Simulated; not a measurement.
# CH6B3N3O2 at 3 levels of theory: results, times and hardware

CH6B3N3O2 (SMILES O=CB1NBNB(O)N1) has 15 atoms, and is taken here as neutral and with spin multiplicity 1. A run at the CCSD(T)/def2-SVP level (156 basis functions) took 2.8 min, on 2 threads of an Intel Xeon at 2.5 GHz (Skylake/Cascade Lake). Every run below took under five minutes.

Neighbour distances include: C–O 1.22 Å, B–O 1.37 Å, B–N 1.42 to 1.44 Å, B–C 1.60 Å. Single points, run with an electronic-structure code. Each one ran with 2 threads of an Intel Xeon at 2.5 GHz (Skylake/Cascade Lake).
- MP2 (def2-TZVPP, 363 functions; 9 frozen orbitals): 58 s; energy −430.48936 hartree, correlation energy −1.50914 hartree
- CCSD(T) (def2-SVP, 156 functions; 9 frozen orbitals): 2.8 min; energy −429.79187 hartree, correlation energy −1.30668 hartree

No cost ratio is given, since the runs differ in settings.

Another geometry was used too. Neighbour distances include: C–O 1.21 Å, B–O 1.36 Å, B–N 1.41 to 1.43 Å, B–C 1.60 Å. Single point, computed with an electronic-structure code. Settings: def2-SVP (156 functions); no search from other starts. r²SCAN-D4 took 6.6 s on 2 threads of an Intel Xeon at 2.5 GHz (Skylake/Cascade Lake). Result: energy −430.71877 hartree, HOMO–LUMO gap 3.10 eV.

The CCSD(T)/def2-SVP run was launched with `dft run input.yaml --threads 2 --pin off --max-ram 5220MiB --events-out events.jsonl --progress --plain --runs-dir runs`.

Each time is the wall time of a single run on a host shared with other jobs, which makes it rough. The program was a development build of December 2026, and later builds may differ in speed. Unless noted, its times include a search for a lower state from other starts. Results belong to these settings; their convergence is not shown here.
